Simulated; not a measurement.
# How long does PBE-QIDH take for Ga7Sb7?

Ga7Sb7 has 14 atoms, and is taken here as neutral and with spin multiplicity 3, which need not be its ground state. A run at the PBE-QIDH/def2-mTZVPP level (504 basis functions) took 1.7 min, on one NVIDIA H100 GPU and 2 threads of an AMD EPYC 7R13 (Zen 3).

Neighbour distances: Sb–Sb 2.87 Å, Ga–Sb 2.51 to 2.97 Å, Ga–Ga 2.85 to 3.02 Å. Single points, computed with an electronic-structure code. Settings: def2-TZVP (686 functions); unrestricted; no search from other starts; density fitting; core potential. Each run used one NVIDIA H100 GPU and 2 threads of an AMD EPYC 7R13 (Zen 3).
- PBE-D4 (started from an earlier run): 25 s; energy −15154.28515 hartree
- PBE0-D4: 38 s; energy −15154.58311 hartree

No cost ratio is given, since the runs differ in settings.

Another geometry was used too. Neighbour distances: Sb–Sb 3.22 Å, Ga–Sb 2.81 to 3.21 Å. The geometry need not be a minimum. Single point with forces, computed with an electronic-structure code. Settings: def2-mTZVPP (504 functions); unrestricted; no search from other starts; density fitting; core potential. PBE-QIDH (91 frozen orbitals) took 1.7 min on one NVIDIA H100 GPU and 2 threads of an AMD EPYC 7R13 (Zen 3). Result: energy −15149.97021 hartree.

⟨S²⟩ of the unrestricted determinant reaches 2.33, against 2.00 for a pure spin state.

The PBE-QIDH/def2-mTZVPP run was launched with `dft run in.yaml --threads 2 --pin off --events-out ev --progress --plain --max-ram 32768MiB --backend cuda --devices 0, --max-vram 18GiB`.

Each time is the wall time of a single run on a host shared with other jobs, which makes it rough. Other jobs may have used the GPU too. The times of the program are those of a development build of December 2026. The results hold for the settings shown, and need not be converged.
